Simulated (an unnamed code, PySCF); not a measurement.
# Timings for CH9ClOSi3: r²SCAN, CCSD(T) and more

CH9ClOSi3 (SMILES C[SiH]([SiH3])O[SiH2]Cl) has 15 atoms, and is taken here as neutral and with spin multiplicity 1. A run at the CCSD(T)/def2-SVP level (145 basis functions) finished in 18 s in the unnamed code, on 4 threads of an Arm Neoverse V2.

Neighbour distances include: Si–Cl 2.07 Å, Si–Si 2.35 Å, Si–O 1.64 to 1.68 Å, Si–C 1.87 Å. Single points, run with the unnamed code. Each run used 4 threads of an Arm Neoverse V2.

| Method | Basis | Energy (hartree) | Correlation energy (hartree) | Wall time | Notes |
| --- | --- | --- | --- | --- | --- |
| MP2 | def2-TZVPP (356 functions) | −1445.49871 | −0.97190 | 9.0 s | 22 frozen orbitals |
| CCSD(T) | def2-SVP (145 functions) | −1444.76799 | −0.85702 | 18 s | 22 frozen orbitals |

No ratio is drawn from the two times, since the runs differ in settings.

Another geometry was used too. Neighbour distances include: Si–Cl 2.01 Å, Si–Si 2.31 Å, Si–O 1.60 to 1.65 Å, Si–C 1.90 Å. NMR calculation with field gradients, computed with PySCF 2.14.0 (with in-house routines). Settings: pcSseg-1 (175 functions); density fitting; PBE0. Result: mean C shielding 183.3 ppm, mean H shielding 28.55 ppm, HOMO–LUMO gap 7.94 eV.

Neighbour distances include: Si–Cl 2.01 Å, Si–Si 2.31 Å, Si–O 1.60 to 1.65 Å, Si–C 1.90 Å. Single point, computed with the unnamed code. Settings: def2-SVP (145 functions); no search from other starts. r²SCAN-D4 took 2.1 s on 4 threads of an Arm Neoverse V2. Result: energy −1446.87451 hartree.

The CCSD(T)/def2-SVP run was launched with `dft run input.yaml --threads 4 --pin off --max-ram 7830MiB --events-out events.jsonl --progress --plain --runs-dir runs`.

Times are wall-clock times, each measured once on a shared host, where other jobs can slow it. The unnamed code was a development build of December 2026, and later builds may differ in speed. Unless noted, its times include a search for a lower state from other starts. Results belong to these settings; their convergence is not shown here.
